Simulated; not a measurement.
# Timings for CH5SSb: LDA, CCSD(T) and more

CH5SSb (SMILES S[CH2][SbH2]) has 8 atoms, and is taken here as neutral and with spin multiplicity 1. A run at the CCSD(T)/def2-TZVPP level (193 basis functions) took 92 s, on 2 threads of an Arm Neoverse V1. Every run below took under five minutes.

Neighbour distances include: C–Sb 2.18 Å, C–S 1.80 Å, Sb–H 1.71 Å, S–H 1.34 Å. Single points, run with an electronic-structure code. Settings: core potential. Each run used 2 threads of an Arm Neoverse V1.

| Method | Basis | Energy (hartree) | Correlation energy (hartree) | HOMO–LUMO gap (eV) | Dipole (D) | Wall time | Notes |
| --- | --- | --- | --- | --- | --- | --- | --- |
| LDA | def2-TZVPP (193 functions) | −677.42198 | – | 4.14 | – | 1.4 s |  |
| revPBE-D4 | def2-TZVPP (193 functions) | −679.54370 | – | 4.28 | – | 2.4 s |  |
| B97M-V | def2-TZVPP (193 functions) | −679.46040 | – | 4.69 | – | 12 s |  |
| r²SCAN-D4 | def2-TZVPP (193 functions) | −679.60211 | – | 4.75 | 1.49 | 6.0 s | also forces |
| HSE06-D4 | def2-TZVPP (193 functions) | −679.36992 | – | 5.49 | – | 3.7 s |  |
| LC-ωPBE | def2-TZVPP (193 functions) | −679.45593 | – | 11.10 | – | 3.1 s |  |
| PBE0-D4 | def2-TZVPP (193 functions) | −679.38234 | – | 6.27 | – | 3.4 s |  |
| PBE-QIDH | def2-TZVPP (193 functions) | −679.08604 | – | – | – | 6.5 s | 10 frozen orbitals |
| MP2 | def2-QZVPP (359 functions) | −678.56654 | −0.98210 | – | – | 18 s | 10 frozen orbitals |
| RPA@PBE | def2-TZVPP (193 functions) | −678.65523 | −1.12846 | – | – | 6.0 s | 10 frozen orbitals |
| CCSD(T) | def2-TZVPP (193 functions) | −678.34262 | −0.77358 | – | – | 92 s | 10 frozen orbitals |

With matching settings and hardware, PBE-QIDH/def2-TZVPP took about 4.7 times as long as LDA/def2-TZVPP, RPA@PBE/def2-TZVPP about 4.3 times and CCSD(T)/def2-TZVPP about 66 times. No ratio to LDA/def2-TZVPP is drawn for r²SCAN-D4/def2-TZVPP or MP2/def2-QZVPP, since the runs differ in settings.

The CCSD(T)/def2-TZVPP run was launched with `dft run in.yaml --threads 2 --pin off --events-out ev --progress --plain --max-ram 4352MiB`.

Each time is the wall time of a single run on a host shared with other jobs, which makes it rough. The times of the program are those of a development build of December 2026. Unless noted, its times include a search for a lower state from other starts. The results hold for the settings shown, and need not be converged.
